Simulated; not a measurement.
# The cost of calculations on C3H4O3Sn

C3H4O3Sn (SMILES OC1C=C[O+]=[Sn-][O]1) has 11 atoms, and is taken here as neutral and with spin multiplicity 1. A run at the r²SCAN-D4/def2-SVP level (130 basis functions) needed 6.0 s, on 2 threads of an Arm Neoverse N1. Every run below took under ten seconds.

Neighbour distances include: Sn–O 2.12 to 2.13 Å, C–O 1.33 to 1.45 Å, C–C 1.33 to 1.50 Å, O–H 0.96 Å. Single points, run with an electronic-structure code. Each run used 2 threads of an Arm Neoverse N1.
- r²SCAN-D4 (def2-SVP, 130 functions; no search from other starts; core potential): 6.0 s; energy −556.36235 hartree, HOMO–LUMO gap 2.43 eV
- HF (STO-3G, 61 functions): 1.3 s; energy −6299.35442 hartree

No ratio is drawn from the two times, since the runs differ in settings.

The r²SCAN-D4/def2-SVP run was launched with `dft run input.yaml --threads 2 --pin off --max-ram 6090MiB --events-out events.jsonl --progress --plain --runs-dir runs`.

Each time is the wall time of a single run on a host shared with other jobs, which makes it rough. The program was a development build of December 2026, and later builds may differ in speed. Unless noted, its times include a search for a lower state from other starts. The results hold for the settings shown, and need not be converged.
